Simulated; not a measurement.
What PBE and r²SCAN cost for Ca3Zn

The system is a crystal of composition Ca3Zn. A run at the r²SCAN level (4 atoms, 8×8×8 k mesh) needed 52 s, on 1 thread of an Intel Xeon Platinum 8488C (Sapphire Rapids).

Cell: 4 atoms, space group Pm-3m, edges of 5.080 Å, angles of 90°, 32.76 Å³ per atom. Single points with forces and stress, computed with an electronic-structure code. Settings: no spin polarisation.

Method  Basis        k mesh  Gap (eV)  Pressure (GPa)  Wall time  Hardware                                               Notes
LDA     PAW, 420 eV  8×8×8   none      −2.5            36 s       1 thread, Intel Xeon Platinum 8488C (Sapphire Rapids)  also bands on a path, DOS, Bader charges, populations and fields on a grid
PBE     PAW, 420 eV  4×4×4   none      −0.2            3.0 s      1 thread, Intel Xeon Platinum 8259CL (Cascade Lake)
r²SCAN  PAW, 500 eV  8×8×8   none      −0.2            52 s       1 thread, Intel Xeon Platinum 8488C (Sapphire Rapids)  also bands on a path, DOS, Bader charges, populations and fields on a grid

No ratio to PBE is drawn for r²SCAN, since the runs differ in hardware and settings.

The r²SCAN run was launched with:
    dft run input.yaml --threads 1 --pin off --max-ram 2560MiB --backend cpu --events-out ev --progress --plain --runs-dir out

Times are wall-clock times, each measured once on a shared host, where other jobs can slow it. The program was a development build of December 2026, and later builds may differ in speed. Results belong to these settings; their convergence is not shown here.
